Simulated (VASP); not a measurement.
# Timings for Al10Si8P10: PBEsol, HSE06 and more

The system is an interface cell of composition Al10Si8P10. A run at the HSE06 level (28 atoms, 4×3×1 k mesh) finished in 20 min in VASP, on one NVIDIA H100 GPU and 4 MPI ranks on an AMD EPYC 7R13 (Zen 3).

Cell: 28 atoms, edges of 3.868, 5.470 and 27.032 Å, angles of 90°. Single points with forces and stress, run with VASP 6.6.1. Settings: no spin polarisation.
- PBEsol (plane waves to 400 eV with PAW (Al, P, Si); 6×4×1 mesh; also fields on a grid): 7.5 min with 1 MPI rank on an Intel Xeon; gap 0.71 eV, largest force 0.012 eV/Å
- r²SCAN (plane waves to 440 eV with PAW (Al, P, Si); 4×3×1 mesh; also fields on a grid): 9.5 min with 1 MPI rank on an AMD EPYC (Zen 5); gap 1.08 eV, largest force 0.034 eV/Å
- HSE06 (plane waves to 400 eV with PAW (Al, P, Si); 4×3×1 mesh; PRECFOCK = Fast): 20 min on one NVIDIA H100 GPU and 4 MPI ranks on an AMD EPYC 7R13 (Zen 3); gap 1.45 eV, largest force 0.052 eV/Å

No ratio to PBEsol is drawn for r²SCAN or HSE06, since the runs differ in hardware and settings. The times of r²SCAN and HSE06 include a first step with PBE, which took 3.0 min and 68 s. A busy host probably lengthened the run of HSE06.

Each step of the HSE06 run was launched with `mpirun -np 4 vasp_std > vasp.out`.

Each time is the wall time of a single run on a host shared with other jobs, which makes it rough. Other jobs may have used the GPU too. Gaps lie between the cell's highest filled and lowest empty level on the k mesh. Results belong to these settings; their convergence is not shown here.
